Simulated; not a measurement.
# Mg5CdS6 at 3 levels of theory: results, times and hardware

The system is a crystal of composition Mg5CdS6. A run at the r²SCAN level (12 atoms, 8×8×2 k mesh) finished in 27 s, on 4 threads of an Intel Xeon 6975P-C (Granite Rapids). Every run below took under a minute.

Cell: 12 atoms, space group P4/mmm, edges of 3.735, 3.735 and 15.865 Å, angles of 90°, 18.44 Å³ per atom. Single points with forces and stress, run with an electronic-structure code. Settings: no spin polarisation. Each one ran with 4 threads of an Intel Xeon 6975P-C (Granite Rapids).

| Method | Basis | k mesh | Gap (eV) | Pressure (GPa) | Largest force (eV/Å) | Wall time | Notes |
| --- | --- | --- | --- | --- | --- | --- | --- |
| PBE | PAW, 420 eV | 6×6×1 | 1.17 | 0.0 | 0.003 | 1.4 s |  |
| PBEsol | PAW, 420 eV | 8×8×2 | 1.07 | −2.4 | 0.081 | 16 s | also bands on a path, DOS and populations |
| r²SCAN | PAW, 500 eV | 8×8×2 | 1.67 | −1.3 | 0.022 | 27 s | also bands on a path, DOS, populations and fields on a grid |

No ratio to PBE is drawn for r²SCAN, since the runs differ in settings.

The r²SCAN run was launched with `dft run input.yaml --threads 4 --pin off --max-ram 8192MiB --backend cpu --events-out ev --progress --plain --runs-dir out`.

Times are wall-clock times, each measured once on a shared host, where other jobs can slow it. The times of the program are those of a development build of December 2026. Gaps are read on the k mesh, which can miss the band edges. Results belong to these settings; their convergence is not shown here.
